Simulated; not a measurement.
What PBE and RPA@PBE cost for Mg4S4

Mg4S4 has 8 atoms, and is taken here with a charge of −1 and with spin multiplicity 2. A run at the RPA@PBE/def2-SVPD level (192 basis functions) took 11 s, on 4 threads of an Arm Neoverse V2, building on an earlier run.

Neighbour distances: Mg–S 2.34 to 2.71 Å, Mg–Mg 2.91 to 3.12 Å. Single points, computed with an electronic-structure code. Settings: unrestricted. Each one ran with 4 threads of an Arm Neoverse V2.

Method     Basis                       Energy (hartree)  Correlation energy (hartree)  Wall time  Notes
PBE-D4     def2-TZVPD (324 functions)  −2392.43901       –                             13 s       no search from other starts; started from an earlier run; also forces
r²SCAN-D4  def2-TZVPD (324 functions)  −2393.40776       –                             28 s       no search from other starts; started from an earlier run
HF         def2-TZVPD (324 functions)  −2389.06091       –                             14 s       no search from other starts; started from an earlier run
BHLYP-D4   def2-TZVPD (324 functions)  −2393.61136       –                             24 s       no search from other starts; started from an earlier run
PBE0-D4    def2-TZVPD (324 functions)  −2392.64216       –                             21 s       no search from other starts; started from an earlier run
PBE0-DH    STO-3G (72 functions)       −2364.41534       –                             6.0 s      24 frozen orbitals; also forces
MP2        def2-SVPD (192 functions)   −2388.96588       −0.70294                      6.0 s      24 frozen orbitals; no search from other starts; started from an earlier run
RPA@PBE    def2-SVPD (192 functions)   −2389.36479       −1.17094                      11 s       24 frozen orbitals; no search from other starts; started from an earlier run

No ratio to PBE-D4/def2-TZVPD is drawn for the higher levels, since the runs differ in settings.

The RPA@PBE/def2-SVPD run was launched with:
    dft run in.yaml --threads 4 --pin off --events-out ev --progress --plain --max-ram 4787MiB

Each time is the wall time of a single run on a shared host, where other jobs can slow it. The times of the program are those of a development build of December 2026. Unless noted, its times include a search for a lower state from other starts. The results hold for the settings shown, and need not be converged.
